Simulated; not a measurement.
# What PBEsol and HSE06 cost for Si63

The system is a supercell of composition Si63. A relaxation of the atoms at the HSE06 level (63 atoms, 2×2×2 shifted k mesh) took 4.3 min, on 8 threads of an AMD EPYC 9R45 (Zen 5).

Starting cell: 63 atoms, edges of 10.940 Å, angles of 90°, 20.79 Å³ per atom. Relaxations of the atoms, computed with an electronic-structure code. Settings: a 2×2×2 shifted k mesh; no spin polarisation.
- r²SCAN (plane waves to 500 eV with PAW): 63 s on 8 threads of an Intel Xeon Platinum 8259CL (Cascade Lake); gap 0.54 eV
- HSE06 (plane waves to 420 eV with PAW): 4.3 min on 8 threads of an AMD EPYC 9R45 (Zen 5); gap 0.57 eV

No ratio is drawn from the two times, since the runs differ in hardware and settings.

Another structure of this composition: 63 atoms, edges of 10.866 Å, angles of 90°, 20.36 Å³ per atom. Single points with forces and populations, computed with an electronic-structure code. Settings: no spin polarisation. Each one ran with one NVIDIA H100 GPU and 2 threads of an AMD EPYC 7R13 (Zen 3).
- PBEsol (plane waves to 420 eV with PAW; 3×3×3 mesh; also stress): 5.3 s; no gap, largest force 0.550 eV/Å
- r²SCAN (plane waves to 500 eV with PAW; 1×1×1 shifted mesh; symmetry off; also analysis of states): 9.8 s; gap 0.30 eV, largest force 0.186 eV/Å

No cost ratio is given, since the runs differ in settings.

The HSE06 run was launched with `dft run input.yaml --threads 8 --pin off --max-ram 24576MiB --backend cpu --events-out ev --progress --plain --runs-dir out`.

Each time is the wall time of a single run on a host shared with other jobs, which makes it rough. Other jobs may have used the GPU too. The program was a development build of December 2026, and later builds may differ in speed. Gaps lie between the cell's highest filled and lowest empty level on the k mesh. Results belong to these settings; their convergence is not shown here.
